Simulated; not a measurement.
Ga63SiAs64: results and run times by method

The system is a supercell of composition Ga63SiAs64 with a charge of −1 per cell. A run at the HSE06 level (128 atoms, 1×1×1 shifted k mesh) finished in 4.3 min, on one NVIDIA GB200 GPU and 8 threads of an Arm Neoverse V2.

Cell: 128 atoms, edges of 16.009 Å, angles of 60°, 22.67 Å³ per atom. Single points with forces, populations and analysis of states, computed with an electronic-structure code. Settings: a 1×1×1 shifted k mesh; no spin polarisation; symmetry off. Hardware for each run: one NVIDIA GB200 GPU and 8 threads of an Arm Neoverse V2.

Method  Basis        Gap (eV)  Largest force (eV/Å)  Wall time
r²SCAN  PAW, 500 eV  0.19      0.035                 15 s
HSE06   PAW, 420 eV  –         0.064                 4.3 min

No cost ratio is given, since the runs differ in settings. At one k point in this cell, the results of HSE06 may be off.

The HSE06 run was launched with:
    dft run in.yaml --threads 8 --pin off --max-ram 118750MiB --runs-dir r --events-out ev --progress --plain --backend cuda --devices 0, --max-vram 170GiB

Times are wall-clock times, each measured once on a host shared with other jobs, which makes it rough. Other jobs may have used the GPU too. The program was a development build of December 2026, and later builds may differ in speed. Gaps lie between the cell's highest filled and lowest empty level on the k mesh. Results belong to these settings; their convergence is not shown here.
